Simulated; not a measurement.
# Timings for CH6Cl2InP: CAM-B3LYP and B3LYP

CH6Cl2InP (SMILES [CH3][In-]([PH3+])([Cl])[Cl]) has 11 atoms, and is taken here as neutral and with spin multiplicity 3, which need not be its ground state. A run at the B3LYP/def2-TZVPP level (291 basis functions) finished in 85 s, on 8 threads of an Arm Neoverse V1.

Neighbour distances include: In–Cl 2.36 Å, In–P 2.75 Å, In–C 2.13 Å, P–H 1.41 Å. Single point, run with an electronic-structure code. Settings: x2c-TZVPPall (301 functions); unrestricted. CAM-B3LYP-D3(BJ) took 1.7 min on 8 threads of an Arm Neoverse V1. Result: energy −7188.38091 hartree.

Another geometry was used too. Neighbour distances include: In–Cl 2.28 to 2.55 Å, In–P 2.67 Å, In–C 2.26 Å, P–H 1.32 to 1.42 Å. No bond of normal length joins CH5Cl2InP and H, which come within 1.75 Å. The geometry need not be a minimum. Single point, computed with an electronic-structure code. Settings: def2-TZVPP (291 functions); restricted open-shell; core potential. B3LYP took 85 s on 8 threads of an Arm Neoverse V1. Result: energy −1493.65451 hartree.

The B3LYP/def2-TZVPP run was launched with `dft run in.yaml --threads 8 --pin off --events-out ev --progress --plain --max-ram 18278MiB`.

Each time is the wall time of a single run on a host shared with other jobs, which makes it rough. The times of the program are those of a development build of December 2026. Unless noted, its times include a search for a lower state from other starts. Results belong to these settings; their convergence is not shown here.
